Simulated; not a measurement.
# Si2PH3 at 2 levels of theory: results, times and hardware

Si2PH3 (SMILES [SiH]1=[SiH]P1) has 6 atoms, and is taken here as neutral and with spin multiplicity 1. A run at the r²SCAN-D4/def2-SVP level (69 basis functions) finished in 3.6 s, on 1 thread of an Intel Xeon at 2.5 GHz (Skylake/Cascade Lake). Every run below took under ten seconds.

Neighbour distances: Si–P 2.22 to 2.35 Å, Si–Si 2.31 Å, P–H 1.39 Å, Si–H 1.49 to 1.51 Å. Single points, run with an electronic-structure code. Each one ran with 1 thread of an Intel Xeon at 2.5 GHz (Skylake/Cascade Lake).
- r²SCAN-D4 (def2-SVP, 69 functions; no search from other starts): 3.6 s; energy −921.67923 hartree
- HF (STO-3G, 30 functions): 0.84 s; energy −909.71226 hartree

No cost ratio is given, since the runs differ in settings.

The r²SCAN-D4/def2-SVP run was launched with `dft run input.yaml --threads 1 --pin off --max-ram 2610MiB --events-out events.jsonl --progress --plain --runs-dir runs`.

Each time is the wall time of a single run on a host shared with other jobs, which makes it rough. The times of the program are those of a development build of December 2026. Unless noted, its times include a search for a lower state from other starts. Results belong to these settings; their convergence is not shown here.
